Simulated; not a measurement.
# Timings for Ta6Ru6: PBEsol and r²SCAN

The system is a slab of composition Ta6Ru6. A relaxation of the atoms at the r²SCAN level (12 atoms, 9×9×1 k mesh) needed 3.8 min, on 2 threads of an AMD EPYC 9R45 (Zen 5). Every run below took under ten minutes.

Starting cell: 12 atoms, edges of 4.462, 4.462 and 25.018 Å, angles of 90°, 90° and 120°. Relaxation of the atoms, computed with an electronic-structure code. Further output: fields on a grid. Settings: plane waves to 500 eV with PAW; a 9×9×1 k mesh; no spin polarisation. r²SCAN took 3.8 min on 2 threads of an AMD EPYC 9R45 (Zen 5). Result: no gap.

Another structure of this composition, at the start: 12 atoms, edges of 3.387, 4.276 and 25.690 Å, angles of 90°. Relaxation of the atoms, computed with an electronic-structure code. Further output: fields on a grid. Settings: plane waves to 420 eV with PAW; a 10×8×1 k mesh; no spin polarisation. PBEsol took 7.9 min on 2 threads of an Intel Xeon Platinum 8488C (Sapphire Rapids). Result: no gap.

The r²SCAN run was launched with `dft run input.yaml --threads 2 --pin off --max-ram 5120MiB --backend cpu --events-out ev --progress --plain --runs-dir out`.

Each time is the wall time of a single run on a host shared with other jobs, which makes it rough. The program was a development build of December 2026, and later builds may differ in speed. Results belong to these settings; their convergence is not shown here.
